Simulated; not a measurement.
# CuH: results and run times by method

The system is a periodic cell of composition CuH. A run at the HSE06 level (4 atoms, 9×9×4 k mesh) needed 2.8 min, on 4 threads of an Arm Neoverse N1. Every run below took under five minutes.

Cell: 4 atoms, edges of 2.670, 2.652 and 4.884 Å, angles of 90°, 90° and 119.3°, 7.54 Å³ per atom. Single points with forces, stress and bands on a path, computed with an electronic-structure code. Settings: no spin polarisation. Each one ran with 4 threads of an Arm Neoverse N1.
- PBE (plane waves to 420 eV with PAW; 12×12×6 mesh): 6.3 s; no gap, pressure 4.4 GPa, largest force 0.001 eV/Å
- r²SCAN (plane waves to 500 eV with PAW; 12×12×6 mesh): 14 s; gap 0.14 eV, pressure 0.1 GPa, largest force 0.002 eV/Å
- HSE06 (plane waves to 420 eV with PAW; 9×9×4 mesh; also fields on a grid): 2.8 min; gap 0.76 eV, pressure 3.8 GPa, largest force 0.024 eV/Å

No ratio to PBE is drawn for r²SCAN or HSE06, since the runs differ in settings.

The HSE06 run was launched with `dft run input.yaml --threads 4 --pin off --max-ram 3686MiB --backend cpu --events-out ev --progress --plain --runs-dir out`.

Each time is the wall time of a single run on a shared host, where other jobs can slow it. The program was a development build of December 2026, and later builds may differ in speed. Gaps are read on the k mesh, which can miss the band edges. The results hold for the settings shown, and need not be converged.
